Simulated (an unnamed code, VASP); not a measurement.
# Si33C32: results and run times by method

The system is a supercell of composition Si33C32 with a charge of +2 per cell. A run at the HSE06 level (65 atoms, 1×1×1 shifted k mesh) needed 27 s in the unnamed code, on one NVIDIA H100 GPU and 2 threads of an AMD EPYC 7R13 (Zen 3).

Cell: 65 atoms, edges of 8.714 Å, angles of 90°, 10.18 Å³ per atom. Single point with forces, populations and analysis of states, computed with the unnamed code. Settings: plane waves to 420 eV with PAW; a 1×1×1 shifted k mesh; no spin polarisation; symmetry off. HSE06 took 27 s on one NVIDIA H100 GPU and 2 threads of an AMD EPYC 7R13 (Zen 3). Result: largest force 0.241 eV/Å.

At one k point in this cell, the results of HSE06 may be off.

Cell: 65 atoms, edges of 8.714 Å, angles of 90°, 10.18 Å³ per atom. Its atoms' positions may differ from those above. Single point with forces and stress, run with VASP 6.6.1. Settings: plane waves to 520 eV with PAW (C, Si); a 1×1×1 shifted k mesh; no spin polarisation; symmetry off; PBEsol. Result: largest force 0.380 eV/Å.

The HSE06 run was launched with `dft run in.yaml --threads 2 --pin off --max-ram 30400MiB --runs-dir r --events-out ev --progress --plain --backend cuda --devices 0, --max-vram 18GiB`.

Times are wall-clock times, each measured once on a host shared with other jobs, which makes it rough. Other jobs may have used the GPU too. The unnamed code was a development build of December 2026, and later builds may differ in speed. The 1×1×1 mesh is coarse, and a denser one would cost more. Results belong to these settings; their convergence is not shown here.
